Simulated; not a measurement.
# Timings for PoO: LDA, r²SCAN and more

The system is a crystal of composition PoO. A run at the r²SCAN level (2 atoms, 12×12×12 k mesh) needed 5.9 s, on 2 threads of an Arm Neoverse V2. Every run below took under ten seconds.

Cell: 2 atoms, space group Fm-3m, edges of 3.749 Å, angles of 60°, 18.62 Å³ per atom. Single points with forces, stress and populations, computed with an electronic-structure code. Settings: plane waves to 600 eV with PAW; a 12×12×12 k mesh; no spin polarisation. Hardware for each run: 2 threads of an Arm Neoverse V2.
- LDA: 2.9 s; no gap, pressure −6.6 GPa
- PBEsol: 2.8 s; no gap, pressure −4.2 GPa
- r²SCAN (also fields on a grid): 5.9 s; no gap, pressure −1.4 GPa

No ratio to LDA is drawn for r²SCAN, since the runs differ in settings.

The r²SCAN run was launched with `dft run input.yaml --threads 2 --pin off --max-ram 3072MiB --backend cpu --events-out ev --progress --plain --runs-dir out`.

Times are wall-clock times, each measured once on a shared host, where other jobs can slow it. The times of the program are those of a development build of December 2026. The results hold for the settings shown, and need not be converged.
